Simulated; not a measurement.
# The cost of calculations on BeH

BeH has 2 atoms, and is taken here with a charge of +1 and with spin multiplicity 3, which need not be its ground state. A run at the full CI/cc-pVQZ level (85 basis functions) needed 3.2 s, on 1 thread of an Intel Xeon Platinum 8488C (Sapphire Rapids).

Neighbour distances: Be–H 1.36 Å. Single points, run with an electronic-structure code. Hardware for each run: 1 thread of an Intel Xeon Platinum 8488C (Sapphire Rapids).

| Method | Basis | Energy (hartree) | Correlation energy (hartree) | Wall time | Notes |
| --- | --- | --- | --- | --- | --- |
| BLYP | cc-pVQZ (85 functions) | −14.79008 | – | 0.50 s | unrestricted |
| PBE | cc-pVQZ (85 functions) | −14.76234 | – | 0.51 s | unrestricted |
| r²SCAN | cc-pVQZ (85 functions) | −14.79162 | – | 0.81 s | unrestricted; also forces |
| HF | cc-pVQZ (85 functions) | −14.73780 | – | 0.15 s | unrestricted |
| B3LYP | cc-pVQZ (85 functions) | −14.80284 | – | 0.50 s | unrestricted |
| PBE0 | cc-pVQZ (85 functions) | −14.77149 | – | 0.57 s | unrestricted; also forces |
| ωB97M-V | cc-pVQZ (85 functions) | −14.77737 | – | 1.5 s | unrestricted; also forces |
| B2PLYP | cc-pVQZ (85 functions) | −14.77865 | – | 0.77 s | 1 frozen orbital; unrestricted |
| MP2 | cc-pVTZ-DK (44 functions) | −14.74028 | −0.00131 | 0.33 s | 1 frozen orbital; restricted open-shell; also forces |
| RPA@PBE | cc-pVQZ (85 functions) | −14.78751 | −0.05311 | 0.81 s | 1 frozen orbital; unrestricted |
| MRCISD+Q(4,3) | STO-3G (6 functions) | −14.53680 | – | 0.09 s | restricted open-shell |
| CCSD(T) | cc-pVQZ (85 functions) | −14.74000 | −0.00220 | 6.5 s | 1 frozen orbital; unrestricted; also forces |
| CCSDT(Q) | STO-3G (6 functions) | −14.53646 | 0.00000 | 0.69 s | 1 frozen orbital; unrestricted; also forces |
| full CI | cc-pVQZ (85 functions) | −14.73995 | – | 3.2 s | 1 frozen orbital; restricted open-shell |

No ratio to PBE/cc-pVQZ is drawn for the higher levels, because of different settings or searches for a lower state.

The full CI/cc-pVQZ run was launched with `dft run in.yaml --threads 1 --pin off --events-out ev --progress --plain --max-ram 2393MiB`.

Each time is the wall time of a single run on a shared host, where other jobs can slow it. The program was a development build of December 2026, and later builds may differ in speed. Unless noted, its times include a search for a lower state from other starts. Results belong to these settings; their convergence is not shown here.
